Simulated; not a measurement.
# Au2Al at 2 levels of theory: results, times and hardware

The system is a crystal of composition Au2Al. A relaxation of cell and atoms at the r²SCAN level (12 atoms, 6×12×4 k mesh) finished in 5.1 min, on 4 threads of an Arm Neoverse V1. Every run below took under ten minutes.

Starting cell: 12 atoms, space group Pnma, edges of 6.898, 3.300 and 8.957 Å, angles of 90°, 16.99 Å³ per atom. Relaxations of cell and atoms, run with an electronic-structure code. Settings: a 6×12×4 k mesh; no spin polarisation.
- PBE (plane waves to 420 eV with PAW): 5.9 min on 1 thread of an Arm Neoverse V2; relaxed volume 16.97 Å³/atom, no gap
- r²SCAN (plane waves to 500 eV with PAW): 5.1 min on 4 threads of an Arm Neoverse V1; relaxed volume 16.49 Å³/atom, no gap

No ratio is drawn from the two times, since the runs differ in hardware and settings.

The r²SCAN run was launched with `dft run input.yaml --threads 4 --pin off --max-ram 8192MiB --backend cpu --events-out ev --progress --plain --runs-dir out`.

Each time is the wall time of a single run on a host shared with other jobs, which makes it rough. The program was a development build of December 2026, and later builds may differ in speed. The results hold for the settings shown, and need not be converged.
